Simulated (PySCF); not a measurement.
# C11H15NO: results and run times by method

C11H15NO (SMILES CC1(C)CCc2cccnc2C1O) has 28 atoms, and is taken here as neutral and with spin multiplicity 1. An NMR calculation at the B3LYP/pcSseg-1 level (296 basis functions) needed 1.9 min in PySCF, on 1 thread of an Intel Xeon at 2.3 GHz. Every run below took under five minutes.

Neighbour distances include: C–O 1.41 Å, C–N 1.32 to 1.33 Å, C–C 1.38 to 1.54 Å, O–H 0.97 Å. NMR calculations, computed with PySCF 2.14.0 (with in-house routines). Settings: pcSseg-1 (296 functions); density fitting. Each one ran with 1 thread of an Intel Xeon at 2.3 GHz.
- PBE: 2.8 min; mean C shielding 95.8 ppm, mean H shielding 28.40 ppm, HOMO–LUMO gap 3.83 eV
- B3LYP: 1.9 min; mean C shielding 94.0 ppm, mean H shielding 28.61 ppm, HOMO–LUMO gap 5.78 eV
- PBE0: 2.1 min; mean C shielding 100.1 ppm, mean H shielding 28.48 ppm, HOMO–LUMO gap 6.18 eV

With matching settings and hardware, PBE0 took about 0.73 times as long as PBE. A ratio under one can come from fewer iterations or a quieter host.

Each time is the wall time of a single run on a host shared with other jobs, which makes it rough. Results belong to these settings; their convergence is not shown here.
